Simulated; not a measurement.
# The cost of calculations on C4H5Br

C4H5Br (SMILES C=CC=CBr) has 10 atoms, and is taken here as neutral and with spin multiplicity 3, which need not be its ground state. A run at the B2PLYP/cc-pVQZ level (438 basis functions) needed 93 s, on 4 threads of an Arm Neoverse V2.

Neighbour distances: C–Br 1.89 Å, C–C 1.33 to 1.44 Å, C–H 1.08 Å. Single point, computed with an electronic-structure code. Settings: cc-pVQZ (438 functions); unrestricted. B2PLYP (13 frozen orbitals) took 93 s on 4 threads of an Arm Neoverse V2. Result: energy −2729.03299 hartree.

Neighbour distances: C–Br 1.89 Å, C–C 1.33 to 1.44 Å, C–H 1.08 Å. Single point, computed with an electronic-structure code. Settings: def2-SVP (113 functions); unrestricted; no search from other starts. r²SCAN-D4 took 6.9 s on 2 threads of an Arm Neoverse V1. Result: energy −2728.90709 hartree.

The B2PLYP/cc-pVQZ run was launched with `dft run input.yaml --threads 4 --pin off --max-ram 10800MiB --backend cpu --events-out ev --progress --plain --runs-dir out`.

Each time is the wall time of a single run on a host shared with other jobs, which makes it rough. The times of the program are those of a development build of December 2026. Unless noted, its times include a search for a lower state from other starts. Results belong to these settings; their convergence is not shown here.
